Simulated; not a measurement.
Timings for C2H4BN: PBE, CCSD(T) and more

C2H4BN has 8 atoms, and is taken here as neutral and with spin multiplicity 1. A run at the CCSD(T)/def2-TZVPP level (180 basis functions) finished in 70 s, on 2 threads of an Intel Xeon at 2.5 GHz. Every run below took under five minutes.

Neighbour distances include: C–N 1.32 to 1.44 Å, B–N 1.38 Å, B–C 1.53 Å, C–H 1.08 Å. No bond of normal length joins C2H2BN and H2, which come within 2.76 Å. Single points, run with an electronic-structure code. Settings: def2-TZVPP (180 functions). Each one ran with 2 threads of an Intel Xeon at 2.5 GHz.

Method     Energy (hartree)  Correlation energy (hartree)  HOMO–LUMO gap (eV)  Wall time  Notes
PBE-D4     −157.79958        –                             –                   3.4 s
r²SCAN-D4  −157.90163        –                             –                   5.5 s
B3LYP-D4   −158.01382        –                             –                   4.4 s
PBE0-D4    −157.79446        –                             3.49                4.7 s
ωB97M-V    −157.91819        –                             –                   13 s
CCSD(T)    −157.65623        −0.71512                      –                   70 s       4 frozen orbitals

On like hardware and at like settings, r²SCAN-D4 took about 1.6 times as long as PBE-D4, ωB97M-V about 3.8 times and CCSD(T) about 20 times.

The CCSD(T) run was launched with:
    dft run in.yaml --threads 2 --pin off --events-out ev --progress --plain --max-ram 4352MiB

Each time is the wall time of a single run on a host shared with other jobs, which makes it rough. The program was a development build of December 2026, and later builds may differ in speed. Unless noted, its times include a search for a lower state from other starts. The results hold for the settings shown, and need not be converged.
